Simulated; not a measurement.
# LiBSiH5O at 6 levels of theory: results, times and hardware

LiBSiH5O (SMILES [Li][B]([OH2+])[SiH3]) has 9 atoms, and is taken here with a charge of +1 and with spin multiplicity 1. A run at the CCSD(T)/def2-TZVPP level (193 basis functions) needed 45 s, on 2 threads of an Arm Neoverse V1.

Neighbour distances include: B–Si 2.04 Å, B–O 1.49 Å, Li–B 2.23 Å, Si–H 1.48 to 1.50 Å. Single points, run with an electronic-structure code. Settings: def2-TZVPP (193 functions). Each one ran with 2 threads of an Arm Neoverse V1.

| Method | Energy (hartree) | Correlation energy (hartree) | HOMO–LUMO gap (eV) | Wall time | Notes |
| --- | --- | --- | --- | --- | --- |
| PBE-D4 | −399.55220 | – | – | 2.2 s |  |
| r²SCAN-D4 | −399.76295 | – | – | 4.3 s |  |
| B3LYP-D4 | −399.89848 | – | – | 2.8 s |  |
| PBE0-D4 | −399.59506 | – | 4.25 | 2.8 s |  |
| ωB97M-V | −399.77646 | – | – | 11 s |  |
| CCSD(T) | −399.19262 | −0.56299 | – | 45 s | 7 frozen orbitals |

At the same numerical settings on the same kind of machine, r²SCAN-D4 took about 1.9 times as long as PBE-D4, ωB97M-V about 4.9 times and CCSD(T) about 20 times.

The CCSD(T) run was launched with `dft run in.yaml --threads 2 --pin off --events-out ev --progress --plain --max-ram 4352MiB`.

Times are wall-clock times, each measured once on a shared host, where other jobs can slow it. The times of the program are those of a development build of December 2026. Unless noted, its times include a search for a lower state from other starts. Results belong to these settings; their convergence is not shown here.
